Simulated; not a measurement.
# What LDA and CCSD(T) cost for C2H7SSi

C2H7SSi (SMILES C[Si](C)S) has 11 atoms, and is taken here as neutral and with spin multiplicity 2. A run at the CCSD(T)/def2-TZVPP level (244 basis functions) took 3.6 min, on 4 threads of an Intel Xeon 6975P-C (Granite Rapids). Every run below took under five minutes.

Neighbour distances: Si–S 2.15 Å, Si–C 1.87 to 1.88 Å, S–H 1.34 Å, C–H 1.09 Å. Single points, computed with an electronic-structure code. Settings: unrestricted. Hardware for each run: 4 threads of an Intel Xeon 6975P-C (Granite Rapids).

| Method | Basis | Energy (hartree) | Correlation energy (hartree) | Dipole (D) | Wall time | Notes |
| --- | --- | --- | --- | --- | --- | --- |
| LDA | def2-TZVPP (244 functions) | −764.85983 | – | – | 1.0 s |  |
| BLYP-D4 | def2-TZVPP (244 functions) | −768.13006 | – | – | 1.6 s |  |
| B97M-V | def2-TZVPP (244 functions) | −767.99670 | – | – | 4.8 s |  |
| r²SCAN-D4 | def2-TZVPP (244 functions) | −768.07100 | – | 1.52 | 3.0 s | also forces |
| HSE06-D4 | def2-TZVPP (244 functions) | −767.79814 | – | – | 3.2 s |  |
| PBE0-D4 | def2-TZVPP (244 functions) | −767.81793 | – | – | 3.0 s |  |
| r²SCANh-D4 | def2-TZVPP (244 functions) | −768.06544 | – | – | 4.1 s |  |
| PBE-QIDH | def2-TZVPP (244 functions) | −767.62700 | – | – | 3.4 s | 12 frozen orbitals |
| MP2 | def2-QZVPP (464 functions) | −767.05374 | −0.68494 | – | 15 s | 12 frozen orbitals |
| RPA@PBE | def2-TZVPP (244 functions) | −767.41883 | −1.12273 | – | 3.9 s | 12 frozen orbitals |
| CCSD(T) | def2-TZVPP (244 functions) | −767.06786 | −0.72312 | – | 3.6 min | 12 frozen orbitals |

No ratio to LDA/def2-TZVPP is drawn for the higher levels, because of different settings or searches for a lower state.

The CCSD(T)/def2-TZVPP run was launched with `dft run in.yaml --threads 4 --pin off --events-out ev --progress --plain --max-ram 10444MiB`.

Each time is the wall time of a single run on a shared host, where other jobs can slow it. The times of the program are those of a development build of December 2026. Unless noted, its times include a search for a lower state from other starts. The results hold for the settings shown, and need not be converged.
